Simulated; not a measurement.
The cost of calculations on AlSi11N15

The system is a supercell of composition AlSi11N15 with a charge of −1 per cell. A run at the HSE06 level (27 atoms, 1×1×1 shifted k mesh) took 24 s, on 8 threads of an Intel Xeon Platinum 8259CL (Cascade Lake), building on an earlier run. Every run below took under a minute.

Cell: 27 atoms, edges of 7.663, 7.663 and 5.852 Å, angles of 90°, 90° and 120°, 11.02 Å³ per atom. Single points with forces, run with an electronic-structure code. Settings: a 1×1×1 shifted k mesh; spin-polarised; total moment held. Hardware for each run: 8 threads of an Intel Xeon Platinum 8259CL (Cascade Lake).

Method  Basis                         Gap (eV)  Largest force (eV/Å)  Net moment (μB)  Wall time  Notes
PBE     PAW (an earlier set), 550 eV  0.79      0.015                 1.00             3.8 s
r²SCAN  PAW (an earlier set), 500 eV  1.36      0.324                 1.00             7.2 s
HSE06   PAW (an earlier set), 420 eV  1.88      0.370                 1.00             24 s       started from an earlier run; also populations, field gradients and analysis of states

No ratio to PBE is drawn for r²SCAN or HSE06, since the runs differ in settings.

The HSE06 run was launched with:
    dft run input.yaml --threads 8 --pin off --max-ram 18841MiB --backend cpu --events-out ev --progress --plain --runs-dir out

Times are wall-clock times, each measured once on a shared host, where other jobs can slow it. The times of the program are those of a development build of December 2026. With spin, its times can include a search for a lower state. Gaps lie between the cell's highest filled and lowest empty level on the k mesh. The 1×1×1 mesh is coarse, and a denser one would cost more. The results hold for the settings shown, and need not be converged.
